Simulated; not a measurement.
# The cost of calculations on Bi3Te3

The system is a slab of composition Bi3Te3. A run at the r²SCAN level (6 atoms, 9×9×1 k mesh) took 90 s, on 1 thread of an Intel Xeon at 2.7 GHz.

Cell: 6 atoms, edges of 4.573, 4.573 and 24.334 Å, angles of 90°, 90° and 120°. Single points with forces and stress, computed with an electronic-structure code. Settings: a 9×9×1 k mesh; no spin polarisation. Each run used 1 thread of an Intel Xeon at 2.7 GHz.

| Method | Basis | Gap (eV) | Largest force (eV/Å) | Wall time |
| --- | --- | --- | --- | --- |
| PBEsol | PAW, 420 eV | none | 1.121 | 38 s |
| r²SCAN | PAW, 500 eV | none | 1.261 | 90 s |

No cost ratio is given, since the runs differ in settings. The forces show that the atoms are well away from equilibrium.

The starting cell is the same as above. Relaxation of the atoms, computed with an electronic-structure code. Further output: fields on a grid. Settings: plane waves to 500 eV with PAW; a 9×9×1 k mesh; no spin polarisation. r²SCAN took 11 min on 1 thread of an Intel Xeon at 2.7 GHz. Result: no gap.

The r²SCAN (single point) run was launched with `dft run input.yaml --threads 1 --pin off --max-ram 2560MiB --backend cpu --events-out ev --progress --plain --runs-dir out`.

Each time is the wall time of a single run on a host shared with other jobs, which makes it rough. The times of the program are those of a development build of December 2026. The results hold for the settings shown, and need not be converged.
